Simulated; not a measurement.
# Timings for C3H8AlCl: PBE, CCSD(T) and more

C3H8AlCl (SMILES C[CH]([AlH2])CCl) has 13 atoms, and is taken here as neutral and with spin multiplicity 1. A run at the CCSD(T)/def2-TZVPP level (289 basis functions) finished in 3.9 min, on 4 threads of an Arm Neoverse V1. Every run below took under five minutes.

Neighbour distances include: C–Cl 1.81 Å, Al–C 1.98 Å, C–C 1.50 to 1.53 Å, Al–H 1.59 Å. Single points, run with an electronic-structure code. Hardware for each run: 4 threads of an Arm Neoverse V1.

| Method | Basis | Energy (hartree) | Correlation energy (hartree) | HOMO–LUMO gap (eV) | Dipole (D) | Wall time | Notes |
| --- | --- | --- | --- | --- | --- | --- | --- |
| PBE-D4 | def2-TZVPP (289 functions) | −821.31870 | – | 3.91 | 1.71 | 3.4 s | also forces |
| r²SCAN-D4 | def2-TZVPP (289 functions) | −821.67597 | – | 4.49 | 1.85 | 6.5 s | also forces |
| PBE0-D4 | def2-TZVPP (289 functions) | −821.40187 | – | 5.90 | – | 4.2 s |  |
| ωB97M-V | def2-TZVPP (289 functions) | −821.69537 | – | 9.62 | 1.77 | 16 s | also forces |
| ωB97X-V | def2-TZVPP (289 functions) | −821.67007 | – | 10.09 | – | 11 s |  |
| B2PLYP | def2-TZVPP (289 functions) | −821.44389 | – | – | – | 8.0 s | 13 frozen orbitals |
| MP2 | def2-QZVPP (551 functions) | −820.60648 | −0.85783 | – | – | 47 s | 13 frozen orbitals |
| CCSD(T) | def2-TZVPP (289 functions) | −820.61862 | −0.89549 | – | – | 3.9 min | 13 frozen orbitals |

With matching settings and hardware, r²SCAN-D4/def2-TZVPP took about 1.9 times as long as PBE-D4/def2-TZVPP, and ωB97M-V/def2-TZVPP about 4.5 times. No ratio to PBE-D4/def2-TZVPP is drawn for the other higher levels, since the runs differ in settings.

The CCSD(T)/def2-TZVPP run was launched with `dft run in.yaml --threads 4 --pin off --events-out ev --progress --plain --max-ram 10444MiB`.

Each time is the wall time of a single run on a host shared with other jobs, which makes it rough. The times of the program are those of a development build of December 2026. Unless noted, its times include a search for a lower state from other starts. The results hold for the settings shown, and need not be converged.
